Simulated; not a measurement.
# How long does CCSD(T) take for CH3GeIn?

CH3GeIn (SMILES [CH2]1[GeH-][In+]1) has 6 atoms, and is taken here as neutral and with spin multiplicity 1. A run at the CCSD(T)/def2-TZVP level (147 basis functions) finished in 88 s, on 1 thread of an Arm Neoverse V1.

Neighbour distances include: In–Ge 3.16 Å, In–C 2.60 Å, Ge–C 1.89 Å, Ge–H 1.70 Å. Single points, computed with an electronic-structure code. Settings: core potential. Each one ran with 1 thread of an Arm Neoverse V1.

| Method | Basis | Energy (hartree) | Correlation energy (hartree) | HOMO–LUMO gap (eV) | Dipole (D) | Wall time | Notes |
| --- | --- | --- | --- | --- | --- | --- | --- |
| PBE0 | def2-TZVPD (174 functions) | −2306.71816 | – | 3.74 | 2.60 | 13 s | also forces |
| CCSD(T) | def2-TZVP (147 functions) | −2304.88227 | −0.72116 | – | – | 88 s | 14 frozen orbitals |

No cost ratio is given, since the runs differ in settings.

The CCSD(T)/def2-TZVP run was launched with `dft run input.yaml --threads 1 --pin off --max-ram 2610MiB --events-out events.jsonl --progress --plain --runs-dir runs`.

Each time is the wall time of a single run on a host shared with other jobs, which makes it rough. The program was a development build of December 2026, and later builds may differ in speed. Unless noted, its times include a search for a lower state from other starts. Results belong to these settings; their convergence is not shown here.
